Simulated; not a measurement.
# The cost of calculations on C3H6AlBO

C3H6AlBO has 12 atoms, and is taken here as neutral and with spin multiplicity 1. A run at the CCSD(T)/def2-TZVPP level (281 basis functions) finished in 3.8 min, on 4 threads of an Arm Neoverse V2. Every run below took under five minutes.

Neighbour distances include: Al–O 1.80 Å, Al–C 2.23 to 2.42 Å, C–O 1.30 Å, C–C 1.43 to 1.50 Å. Single points, computed with an electronic-structure code. Each run used 4 threads of an Arm Neoverse V2.

| Method | Basis | Energy (hartree) | Correlation energy (hartree) | HOMO–LUMO gap (eV) | Dipole (D) | Wall time | Notes |
| --- | --- | --- | --- | --- | --- | --- | --- |
| BLYP-D4 | def2-TZVPP (281 functions) | −460.42751 | – | 3.99 | – | 2.6 s |  |
| revPBE-D4 | def2-TZVPP (281 functions) | −460.40072 | – | 4.02 | – | 2.6 s |  |
| B97M-V | def2-TZVPP (281 functions) | −460.43279 | – | 4.45 | – | 11 s |  |
| r²SCAN-D4 | def2-TZVPP (281 functions) | −460.34021 | – | 4.40 | 1.39 | 6.0 s | also forces |
| HF | cc-pVTZ-DK (268 functions) | −459.14022 | – | – | 1.47 | 4.2 s | also forces |
| HSE06-D4 | def2-TZVPP (281 functions) | −460.10357 | – | 5.28 | – | 3.8 s |  |
| LC-ωPBE | def2-TZVPP (281 functions) | −460.25428 | – | 10.79 | – | 3.3 s |  |
| PBE0-D4 | def2-TZVPP (281 functions) | −460.12235 | – | 6.05 | – | 3.5 s |  |
| PBE-QIDH | def2-TZVPP (281 functions) | −459.99062 | – | – | – | 7.5 s | 10 frozen orbitals |
| MP2 | def2-QZVPP (535 functions) | −459.59023 | −0.96347 | – | – | 31 s | 10 frozen orbitals |
| RPA@PBE | def2-TZVPP (281 functions) | −460.02524 | −1.48267 | – | – | 7.0 s | 10 frozen orbitals |
| CCSD(T) | def2-TZVPP (281 functions) | −459.58963 | −0.98002 | – | – | 3.8 min | 10 frozen orbitals |

On like hardware and at like settings, PBE-QIDH/def2-TZVPP took about 2.9 times as long as BLYP-D4/def2-TZVPP, RPA@PBE/def2-TZVPP about 2.7 times and CCSD(T)/def2-TZVPP about 90 times. No ratio to BLYP-D4/def2-TZVPP is drawn for r²SCAN-D4/def2-TZVPP or MP2/def2-QZVPP, since the runs differ in settings.

The CCSD(T)/def2-TZVPP run was launched with `dft run in.yaml --threads 4 --pin off --events-out ev --progress --plain --max-ram 10444MiB`.

Times are wall-clock times, each measured once on a shared host, where other jobs can slow it. The times of the program are those of a development build of December 2026. Unless noted, its times include a search for a lower state from other starts. Results belong to these settings; their convergence is not shown here.
